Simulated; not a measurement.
# C2H4Te at 10 levels of theory: results, times and hardware

C2H4Te (SMILES C#C.[TeH2]) has 7 atoms, and is taken here as neutral and with spin multiplicity 1. A run at the CCSD(T)/def2-TZVPPD level (201 basis functions) needed 61 s, on 4 threads of an Arm Neoverse V1. Every run below took under five minutes.

Neighbour distances: C–C 1.20 Å, Te–H 1.66 Å, C–H 1.06 to 1.07 Å. No bond of normal length joins C2H2 and H2Te, which come within 3.17 Å. Single points, computed with an electronic-structure code. Settings: core potential. Hardware for each run: 4 threads of an Arm Neoverse V1.

| Method | Basis | Energy (hartree) | Correlation energy (hartree) | HOMO–LUMO gap (eV) | Wall time | Notes |
| --- | --- | --- | --- | --- | --- | --- |
| BLYP-D4 | def2-TZVPPD (201 functions) | −346.49753 | – | – | 1.5 s |  |
| PBE-D4 | def2-TZVPPD (201 functions) | −346.45647 | – | – | 1.3 s |  |
| B97M-V | def2-TZVPPD (201 functions) | −346.56393 | – | – | 5.0 s |  |
| r²SCAN-D4 | def2-TZVPPD (201 functions) | −346.62330 | – | – | 2.3 s |  |
| HSE06-D4 | def2-TZVPPD (201 functions) | −346.47388 | – | – | 1.8 s |  |
| PBE0-D4 | def2-TZVPPD (201 functions) | −346.48088 | – | 5.91 | 1.6 s |  |
| ωB97M-V | def2-TZVPPD (201 functions) | −346.50052 | – | – | 6.0 s |  |
| B2PLYP | def2-TZVPPD (201 functions) | −346.32717 | – | – | 3.9 s | 6 frozen orbitals |
| MP2 | def2-QZVPPD (349 functions) | −345.98006 | −0.96879 | – | 8.0 s | 6 frozen orbitals |
| CCSD(T) | def2-TZVPPD (201 functions) | −345.82533 | −0.81916 | – | 61 s | 6 frozen orbitals |

At the same numerical settings on the same kind of machine, ωB97M-V/def2-TZVPPD took about 4.6 times as long as PBE-D4/def2-TZVPPD, B2PLYP/def2-TZVPPD about 3.0 times and CCSD(T)/def2-TZVPPD about 47 times. No ratio to PBE-D4/def2-TZVPPD is drawn for MP2/def2-QZVPPD, since the runs differ in settings.

The CCSD(T)/def2-TZVPPD run was launched with `dft run in.yaml --threads 4 --pin off --events-out ev --progress --plain --max-ram 9574MiB`.

Each time is the wall time of a single run on a shared host, where other jobs can slow it. The program was a development build of December 2026, and later builds may differ in speed. Unless noted, its times include a search for a lower state from other starts. Results belong to these settings; their convergence is not shown here.
